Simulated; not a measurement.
# The cost of calculations on Nb4

Nb4 has 4 atoms, and is taken here with a charge of +1 and with spin multiplicity 4, which need not be its ground state. A run at the RPA@PBE/def2-TZVP level (160 basis functions) needed 11 s, on 4 threads of an Arm Neoverse V1, building on an earlier run. Every run below took under five minutes.

Neighbour distances: Nb–Nb 2.40 to 2.75 Å. Single points, run with an electronic-structure code. Settings: def2-TZVP (160 functions); unrestricted; no search from other starts; core potential; started from an earlier run. Each one ran with 4 threads of an Arm Neoverse V1.

| Method | Energy (hartree) | Correlation energy (hartree) | Wall time | Notes |
| --- | --- | --- | --- | --- |
| PBE-D4 | −227.68735 | – | 6.5 s |  |
| B97M-V | −227.55119 | – | 24 s |  |
| r²SCAN-D4 | −227.66402 | – | 20 s |  |
| PBE0-D4 | −227.48438 | – | 20 s |  |
| ωB97M-V | −227.08527 | – | 2.1 min |  |
| ωB97X-V | −227.25925 | – | 91 s |  |
| MP2 | −226.45841 | −1.39852 | 10 s | no frozen orbitals |
| RPA@PBE | −227.06518 | −2.21488 | 11 s | no frozen orbitals |

No ratio to PBE-D4 is drawn for the higher levels, because of a start from an earlier run. ⟨S²⟩ of the unrestricted determinant reaches 7.64, against 3.75 for a pure spin state.

The RPA@PBE run was launched with `dft run in.yaml --threads 4 --pin off --events-out ev --progress --plain --max-ram 3916MiB`.

Times are wall-clock times, each measured once on a shared host, where other jobs can slow it. The times of the program are those of a development build of December 2026. The results hold for the settings shown, and need not be converged.
